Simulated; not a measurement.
What PBE and CCSD(T) cost for IrO2

IrO2 has 3 atoms, and is taken here with a charge of +1 and with spin multiplicity 5, which need not be its ground state. A run at the CCSD(T)/def2-TZVPP level (118 basis functions) finished in 12 s, on 4 threads of an Arm Neoverse V1, building on an earlier run. Every run below took under a minute.

Neighbour distances: Ir–O 1.74 Å. Single points, run with an electronic-structure code. Settings: unrestricted; core potential; started from an earlier run. Hardware for each run: 4 threads of an Arm Neoverse V1.

Method        Basis                       Energy (hartree)  Correlation energy (hartree)  Wall time  Notes
LDA           def2-TZVP (102 functions)   −253.18770        –                             0.55 s     no search from other starts
PBE-D4        def2-TZVP (102 functions)   −254.31763        –                             0.95 s     no search from other starts
r²SCAN-D4     def2-TZVP (102 functions)   −254.38974        –                             2.4 s      no search from other starts
HF            def2-TZVP (102 functions)   −252.82303        –                             0.95 s     no search from other starts
CAM-B3LYP-D4  def2-TZVP (102 functions)   −254.27496        –                             1.6 s      no search from other starts
PBE0-D4       def2-TZVP (102 functions)   −254.21934        –                             2.1 s
r²SCAN0-D4    def2-TZVP (102 functions)   −254.26906        –                             2.8 s      no search from other starts
MP2           def2-TZVP (102 functions)   −253.61811        −0.79507                      0.80 s     2 frozen orbitals; no search from other starts
RPA@PBE       def2-TZVP (102 functions)   −253.98776        −1.28160                      1.9 s      2 frozen orbitals; no search from other starts
CCSD(T)       def2-TZVPP (118 functions)  −253.82292        −0.99314                      12 s       2 frozen orbitals; no search from other starts

No ratio to PBE-D4/def2-TZVP is drawn for the higher levels, because of different settings or a start from an earlier run. The T1 diagnostic reaches 0.071, so coupled cluster is less dependable here than usual.

The CCSD(T)/def2-TZVPP run was launched with:
    dft run in.yaml --threads 4 --pin off --events-out ev --progress --plain --max-ram 3916MiB

Times are wall-clock times, each measured once on a shared host, where other jobs can slow it. The times of the program are those of a development build of December 2026. Unless noted, its times include a search for a lower state from other starts. The results hold for the settings shown, and need not be converged.
